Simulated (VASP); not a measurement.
# What LDA and r²SCAN cost for O

The system is a crystal of composition O. A relaxation of cell and atoms at the r²SCAN level (1 atom, 24×24×14 k mesh) finished in 7.1 min in VASP, with 1 MPI rank on an Intel Xeon. Every run below took under ten minutes.

Starting cell: 1 atom, space group P4/mmm, edges of 1.776, 1.776 and 3.053 Å, angles of 90°, 9.63 Å³ per atom. Relaxations of cell and atoms, run with VASP 6.6.1. Settings: no spin polarisation.

| Method | Basis | k mesh | Relaxed volume (Å³/atom) | Gap (eV) | Wall time | Hardware |
| --- | --- | --- | --- | --- | --- | --- |
| LDA | PAW (O), 600 eV | 11×11×7 | 8.96 | none | 20 s | 1 MPI rank, AMD EPYC 7R13 (Zen 3) |
| PBEsol | PAW (O), 600 eV | 12×12×7 | 10.51 | none | 42 s | 1 MPI rank, AMD EPYC 7R13 (Zen 3) |
| r²SCAN | PAW (O), 660 eV | 24×24×14 | 9.59 | none | 7.1 min | 1 MPI rank, Intel Xeon |

No ratio to LDA is drawn for r²SCAN, since the runs differ in hardware and settings. The time of r²SCAN includes a first relaxation with PBE, which took 2.4 min.

Each step of the r²SCAN run was launched with `mpirun -np 1 vasp_std > vasp.out`.

Times are wall-clock times, each measured once on a shared host, where other jobs can slow it. The results hold for the settings shown, and need not be converged.
